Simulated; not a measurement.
# BaZn47O48 at 2 levels of theory: results, times and hardware

The system is a supercell of composition BaZn47O48. A relaxation of the atoms at the HSE06 level (96 atoms, 1×1×1 shifted k mesh) needed 70 s, on one NVIDIA GB300 GPU and 8 threads of an Arm Neoverse V2.

Starting cell: 96 atoms, edges of 9.690, 11.189 and 10.429 Å, angles of 90°, 11.78 Å³ per atom. Relaxation of the atoms, computed with an electronic-structure code. Further output: populations and analysis of states. Settings: plane waves to 420 eV with PAW; a 1×1×1 shifted k mesh; no spin polarisation; symmetry off. HSE06 took 70 s on one NVIDIA GB300 GPU and 8 threads of an Arm Neoverse V2. Result: gap 3.54 eV.

Starting cell: 96 atoms, edges of 9.690, 11.189 and 10.429 Å, angles of 90°, 11.78 Å³ per atom. Its atoms' positions may differ from those above. Relaxation of the atoms, run with an electronic-structure code. Further output: populations. Settings: plane waves to 420 eV with PAW; a 1×1×1 shifted k mesh; no spin polarisation; symmetry off. PBEsol took 9.9 s on one NVIDIA GB300 GPU and 8 threads of an Arm Neoverse V2. Result: gap 1.80 eV.

The HSE06 run was launched with `dft run in.yaml --threads 8 --pin off --max-ram 118750MiB --runs-dir r --events-out ev --progress --plain --backend cuda --devices 0,`.

Times are wall-clock times, each measured once on a host shared with other jobs, which makes it rough. Other jobs may have used the GPU too. The program was a development build of December 2026, and later builds may differ in speed. Gaps lie between the cell's highest filled and lowest empty level on the k mesh. Results belong to these settings; their convergence is not shown here.
